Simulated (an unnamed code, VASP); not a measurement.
# What PBE and HSE06 cost for SnS2

The system is a crystal of composition SnS2. A run at the HSE06 level (3 atoms, 4×4×4 k mesh) took 12 s in the unnamed code, on 4 threads of an Arm Neoverse N1.

Cell: 3 atoms, space group Fm-3m, edges of 4.546 Å, angles of 60°, 22.15 Å³ per atom. Single points with forces and stress, computed with the unnamed code. Settings: no spin polarisation.

| Method | Basis | k mesh | Gap (eV) | Pressure (GPa) | Wall time | Hardware | Notes |
| --- | --- | --- | --- | --- | --- | --- | --- |
| PBE | PAW, 420 eV | 6×6×6 | none | 2.0 | 0.90 s | 4 threads, Arm Neoverse N1 |  |
| r²SCAN | PAW, 500 eV | 6×6×6 | none | 0.0 | 0.96 s | 4 threads, Intel Xeon 6975P-C (Granite Rapids) | also fields on a grid |
| HSE06 | PAW, 420 eV | 4×4×4 | none | −1.6 | 12 s | 4 threads, Arm Neoverse N1 |  |

No ratio to PBE is drawn for r²SCAN or HSE06, since the runs differ in hardware or settings.

Starting cell: 3 atoms, space group Fm-3m, edges of 4.594 Å, angles of 60°, 22.85 Å³ per atom. Relaxation of cell and atoms, computed with VASP 6.6.1. Settings: plane waves to 600 eV with PAW (S, Sn_d); a 6×6×6 k mesh; no spin polarisation; r²SCAN. Result: relaxed volume 22.15 Å³/atom, no gap.

The HSE06 run was launched with `dft run input.yaml --threads 4 --pin off --max-ram 3686MiB --backend cpu --events-out ev --progress --plain --runs-dir out`.

Each time is the wall time of a single run on a shared host, where other jobs can slow it. The times of the unnamed code are those of a development build of December 2026. The results hold for the settings shown, and need not be converged.
